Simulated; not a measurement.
# How long does PBE0 take for CH7FNSi?

CH7FNSi (SMILES C[SiH]([NH3+])F) has 11 atoms, and is taken here with a charge of +1 and with spin multiplicity 3, which need not be its ground state. A run at the PBE0/def2-TZVPD level (220 basis functions) took 35 s, on 2 threads of an Intel Xeon at 2.5 GHz (Skylake/Cascade Lake).

Neighbour distances include: Si–F 1.60 Å, Si–N 1.91 Å, Si–C 1.83 Å, Si–H 1.47 Å. Single point, computed with an electronic-structure code. Settings: def2-TZVPD (220 functions); unrestricted. PBE0 took 35 s on 2 threads of an Intel Xeon at 2.5 GHz (Skylake/Cascade Lake). Result: energy −485.73705 hartree.

Another geometry was used too. Neighbour distances include: Si–F 1.59 Å, Si–N 1.94 Å, Si–C 1.87 Å, Si–H 1.44 Å. Single point, run with an electronic-structure code. Settings: def2-SVP (95 functions); unrestricted; no search from other starts. r²SCAN-D4 took 5.1 s on 2 threads of an Intel Xeon at 2.5 GHz (Skylake/Cascade Lake). Result: energy −485.59777 hartree.

The PBE0/def2-TZVPD run was launched with `dft run input.yaml --threads 2 --pin off --max-ram 4350MiB --events-out events.jsonl --progress --plain --runs-dir runs`.

Each time is the wall time of a single run on a host shared with other jobs, which makes it rough. The program was a development build of December 2026, and later builds may differ in speed. Unless noted, its times include a search for a lower state from other starts. The results hold for the settings shown, and need not be converged.
